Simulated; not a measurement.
# LaCrAsO: results and run times by method

The system is a crystal of composition LaCrAsO. A run at the r²SCAN level (8 atoms, 7×7×3 k mesh) took 26 s, on 2 threads of an Arm Neoverse V1. Every run below took under a minute.

Cell: 8 atoms, space group P4/nmm, edges of 4.041, 4.041 and 8.986 Å, angles of 90°, 18.34 Å³ per atom. Single points with forces and stress, run with an electronic-structure code. Settings: a 7×7×3 k mesh; no spin polarisation. Hardware for each run: 2 threads of an Arm Neoverse V1.

| Method | Basis | Gap (eV) | Pressure (GPa) | Largest force (eV/Å) | Wall time |
| --- | --- | --- | --- | --- | --- |
| PBE | PAW (an earlier set), 420 eV | none | −2.7 | 0.381 | 12 s |
| r²SCAN | PAW (an earlier set), 500 eV | none | −4.2 | 0.427 | 26 s |

No ratio is drawn from the two times, since the runs differ in settings.

The r²SCAN run was launched with `dft run input.yaml --threads 2 --pin off --max-ram 5632MiB --backend cpu --events-out ev --progress --plain --runs-dir out`.

Times are wall-clock times, each measured once on a shared host, where other jobs can slow it. The program was a development build of December 2026, and later builds may differ in speed. The results hold for the settings shown, and need not be converged.
